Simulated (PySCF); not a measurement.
# How long does PBE0 take for C5H3BCl2O2?

C5H3BCl2O2 (SMILES O=C1C=C(B(Cl)Cl)C(=O)C1) has 13 atoms, and is taken here as neutral and with spin multiplicity 1. An NMR calculation at the PBE0/pcSseg-1 level (199 basis functions) needed 23 s in PySCF, on 1 thread of an Arm Neoverse V2. Every run below took under five minutes.

Neighbour distances include: B–Cl 1.71 to 1.72 Å, C–O 1.20 Å, C–C 1.35 to 1.51 Å, B–C 1.57 Å. NMR calculations, computed with PySCF 2.14.0 (with in-house routines). Settings: density fitting. Each one ran with 1 thread of an Arm Neoverse V2.
- OPBE (ANO-RCC-VDZP, 163 functions): 1.9 min; mean C shielding 41.3 ppm, mean H shielding 27.26 ppm, HOMO–LUMO gap 1.65 eV
- PBE0 (pcSseg-1, 199 functions): 23 s; mean C shielding 29.8 ppm, mean H shielding 27.27 ppm, HOMO–LUMO gap 4.07 eV
- ωB97X-D (6-31G*, 154 functions): 34 s; mean C shielding 50.1 ppm, mean H shielding 28.33 ppm, HOMO–LUMO gap 7.67 eV

No ratio to OPBE/ANO-RCC-VDZP is drawn for PBE0/pcSseg-1 or ωB97X-D/6-31G*, since the runs differ in settings.

Times are wall-clock times, each measured once on a host shared with other jobs, which makes it rough. The results hold for the settings shown, and need not be converged.
